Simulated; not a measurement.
# How long does r²SCAN take for C4H8N2?

C4H8N2 (SMILES N=CC1(N)CC1) has 14 atoms, and is taken here as neutral and with spin multiplicity 1. A run at the r²SCAN-D4/def2-SVP level (124 basis functions) took 3.0 s, on 2 threads of an Intel Xeon at 2.7 GHz. Every run below took under ten seconds.

Neighbour distances: C–N 1.25 to 1.44 Å, C–C 1.48 to 1.52 Å, N–H 1.01 to 1.02 Å, C–H 1.08 to 1.09 Å. Single points, computed with an electronic-structure code. Each one ran with 2 threads of an Intel Xeon at 2.7 GHz.

| Method | Basis | Energy (hartree) | Wall time | Notes |
| --- | --- | --- | --- | --- |
| r²SCAN-D4 | def2-SVP (124 functions) | −266.33469 | 3.0 s | no search from other starts |
| HF | STO-3G (38 functions) | −261.66708 | 0.41 s |  |

No cost ratio is given, since the runs differ in settings.

The r²SCAN-D4/def2-SVP run was launched with `dft run input.yaml --threads 2 --pin off --max-ram 4350MiB --events-out events.jsonl --progress --plain --runs-dir runs`.

Times are wall-clock times, each measured once on a host shared with other jobs, which makes it rough. The program was a development build of December 2026, and later builds may differ in speed. Unless noted, its times include a search for a lower state from other starts. Results belong to these settings; their convergence is not shown here.
